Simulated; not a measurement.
# What PBE and PBE0 cost for Na4

Na4 has 4 atoms, and is taken here as neutral and with spin multiplicity 3, which need not be its ground state. A run at the PBE0/def2-TZVP level (128 basis functions) took 3.6 s, on 4 threads of an Arm Neoverse V1. Every run below took under ten seconds.

Neighbour distances: Na–Na 3.27 to 3.65 Å. Single points, run with an electronic-structure code. Settings: def2-TZVP (128 functions); unrestricted; no search from other starts. Each run used 4 threads of an Arm Neoverse V1.

| Method | Energy (hartree) | Wall time | Notes |
| --- | --- | --- | --- |
| PBE | −648.69816 | 2.5 s | started from an earlier run |
| r²SCAN | −649.03056 | 6.5 s | started from an earlier run |
| PBE0 | −648.75243 | 3.6 s |  |

No ratio to PBE is drawn for r²SCAN or PBE0, because of different settings or a start from an earlier run.

The PBE0 run was launched with `dft run in.yaml --threads 4 --pin off --events-out ev --progress --plain --max-ram 3916MiB`.

Times are wall-clock times, each measured once on a host shared with other jobs, which makes it rough. The program was a development build of December 2026, and later builds may differ in speed. Results belong to these settings; their convergence is not shown here.
